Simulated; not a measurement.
# How long does HSE06 take for KZn16Sn15P32?

The system is a supercell of composition KZn16Sn15P32 with a charge of −3 per cell. A run at the HSE06 level (64 atoms, 1×1×1 shifted k mesh) took 26 s, on one NVIDIA GB200 GPU and 8 threads of an Arm Neoverse V2. Every run below took under a minute.

Cell: 64 atoms, edges of 11.244, 11.244 and 11.281 Å, angles of 90°, 22.28 Å³ per atom. Single points with forces, populations and analysis of states, computed with an electronic-structure code. Settings: a 1×1×1 shifted k mesh; no spin polarisation; symmetry off. Each run used one NVIDIA GB200 GPU and 8 threads of an Arm Neoverse V2.

| Method | Basis | Gap (eV) | Largest force (eV/Å) | Wall time |
| --- | --- | --- | --- | --- |
| r²SCAN | PAW, 500 eV | 1.28 | 0.289 | 4.7 s |
| HSE06 | PAW, 420 eV | 1.79 | 0.476 | 26 s |

No ratio is drawn from the two times, since the runs differ in settings.

The HSE06 run was launched with `dft run in.yaml --threads 8 --pin off --max-ram 118750MiB --runs-dir r --events-out ev --progress --plain --backend cuda --devices 0, --max-vram 170GiB`.

Each time is the wall time of a single run on a host shared with other jobs, which makes it rough. Other jobs may have used the GPU too. The times of the program are those of a development build of December 2026. Gaps lie between the cell's highest filled and lowest empty level on the k mesh. The results hold for the settings shown, and need not be converged.
